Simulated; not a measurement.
The cost of calculations on C2H2AlF

C2H2AlF (SMILES [F][Al]1[CH]=[CH]1) has 6 atoms, and is taken here as neutral and with spin multiplicity 1. A run at the CCSD(T)/def2-TZVPP level (163 basis functions) took 29 s, on 2 threads of an Arm Neoverse V1. Every run below took under a minute.

Neighbour distances: Al–F 1.64 Å, Al–C 1.84 Å, C–C 1.38 Å, C–H 1.09 Å. Single points, run with an electronic-structure code. Hardware for each run: 2 threads of an Arm Neoverse V1.

Method     Basis                       Energy (hartree)  Correlation energy (hartree)  HOMO–LUMO gap (eV)  Dipole (D)  Wall time  Notes
LDA        def2-TZVPP (163 functions)  −417.35343        –                             3.41                –           1.1 s
BLYP-D4    def2-TZVPP (163 functions)  −419.73744        –                             3.51                –           1.8 s
B97M-V     def2-TZVPP (163 functions)  −419.67120        –                             4.04                –           7.5 s
r²SCAN-D4  def2-TZVPP (163 functions)  −419.64736        –                             4.20                0.56        4.2 s      also forces
BHLYP-D4   def2-TZVPP (163 functions)  −419.68297        –                             7.59                –           2.5 s
HSE06-D4   def2-TZVPP (163 functions)  −419.44163        –                             4.87                –           2.5 s
PBE0-D4    def2-TZVPP (163 functions)  −419.45621        –                             5.65                –           2.2 s
B2PLYP     def2-TZVPP (163 functions)  −419.52637        –                             –                   –           3.8 s      8 frozen orbitals
MP2        def2-QZVPP (301 functions)  −419.02700        −0.67899                      –                   –           14 s       8 frozen orbitals
RPA@PBE    def2-TZVPP (163 functions)  −419.28380        −0.99449                      –                   –           3.7 s      8 frozen orbitals
CCSD(T)    def2-TZVPP (163 functions)  −419.00479        −0.67186                      –                   –           29 s       8 frozen orbitals

On like hardware and at like settings, B2PLYP/def2-TZVPP took about 3.5 times as long as LDA/def2-TZVPP, RPA@PBE/def2-TZVPP about 3.4 times and CCSD(T)/def2-TZVPP about 26 times. No ratio to LDA/def2-TZVPP is drawn for r²SCAN-D4/def2-TZVPP or MP2/def2-QZVPP, since the runs differ in settings.

The CCSD(T)/def2-TZVPP run was launched with:
    dft run in.yaml --threads 2 --pin off --events-out ev --progress --plain --max-ram 4352MiB

Times are wall-clock times, each measured once on a shared host, where other jobs can slow it. The program was a development build of December 2026, and later builds may differ in speed. Unless noted, its times include a search for a lower state from other starts. The results hold for the settings shown, and need not be converged.
